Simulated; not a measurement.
# How long does r²SCAN take for BSnSiH3?

BSnSiH3 (SMILES [SiH3][B]=[Sn]) has 6 atoms, and is taken here as neutral and with spin multiplicity 3, which need not be its ground state. A run at the r²SCAN-D4/def2-SVP level (73 basis functions) took 2.1 s, on 2 threads of an Arm Neoverse V1. Every run below took under ten seconds.

Neighbour distances: B–Sn 2.13 Å, B–Si 1.94 Å, Si–H 1.48 Å. Single points, computed with an electronic-structure code. Settings: unrestricted. Each run used 2 threads of an Arm Neoverse V1.

| Method | Basis | Energy (hartree) | Wall time | Notes |
| --- | --- | --- | --- | --- |
| r²SCAN-D4 | def2-SVP (73 functions) | −530.27164 | 2.1 s | no search from other starts; core potential |
| HF | STO-3G (44 functions) | −6274.87841 | 9.6 s |  |

No cost ratio is given, since the runs differ in settings.

The r²SCAN-D4/def2-SVP run was launched with `dft run input.yaml --threads 2 --pin off --max-ram 4350MiB --events-out events.jsonl --progress --plain --runs-dir runs`.

Times are wall-clock times, each measured once on a host shared with other jobs, which makes it rough. The times of the program are those of a development build of December 2026. Unless noted, its times include a search for a lower state from other starts. The results hold for the settings shown, and need not be converged.
